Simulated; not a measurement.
CH7ClSiSn: results and run times by method

CH7ClSiSn (SMILES C[SiH2][SnH2][Cl]) has 11 atoms, and is taken here as neutral and with spin multiplicity 1. A run at the CCSD(T)/def2-SVP level (111 basis functions) took 8.1 s, on 2 threads of an Intel Xeon 6975P-C (Granite Rapids).

Neighbour distances include: Sn–Cl 2.38 Å, Sn–Si 2.57 Å, Si–C 1.88 Å, Sn–H 1.71 to 1.72 Å. Single points, run with an electronic-structure code. Settings: core potential. Hardware for each run: 2 threads of an Intel Xeon 6975P-C (Granite Rapids).

Method   Basis                       Energy (hartree)  Correlation energy (hartree)  HOMO–LUMO gap (eV)  Dipole (D)  Wall time  Notes
PBE0     def2-TZVPD (245 functions)  −1006.07332       –                             6.64                2.86        6.9 s      also forces
MP2      def2-TZVPP (263 functions)  −1004.64059       −0.82485                      –                   –           4.5 s      15 frozen orbitals
CCSD(T)  def2-SVP (111 functions)    −1004.07189       −0.57063                      –                   –           8.1 s      15 frozen orbitals

No ratio to PBE0/def2-TZVPD is drawn for MP2/def2-TZVPP or CCSD(T)/def2-SVP, since the runs differ in settings.

Another geometry was used too. Neighbour distances include: Sn–Cl 2.33 Å, Sn–Si 2.56 Å, Si–C 1.89 Å, Sn–H 1.73 Å. Single point, computed with an electronic-structure code. Settings: def2-SVP (111 functions); no search from other starts; core potential. r²SCAN-D4 took 1.2 s on 2 threads of an Intel Xeon 6975P-C (Granite Rapids). Result: energy −1006.07315 hartree, HOMO–LUMO gap 5.58 eV.

The CCSD(T)/def2-SVP run was launched with:
    dft run input.yaml --threads 2 --pin off --max-ram 4350MiB --events-out events.jsonl --progress --plain --runs-dir runs

Each time is the wall time of a single run on a shared host, where other jobs can slow it. The program was a development build of December 2026, and later builds may differ in speed. Unless noted, its times include a search for a lower state from other starts. Results belong to these settings; their convergence is not shown here.
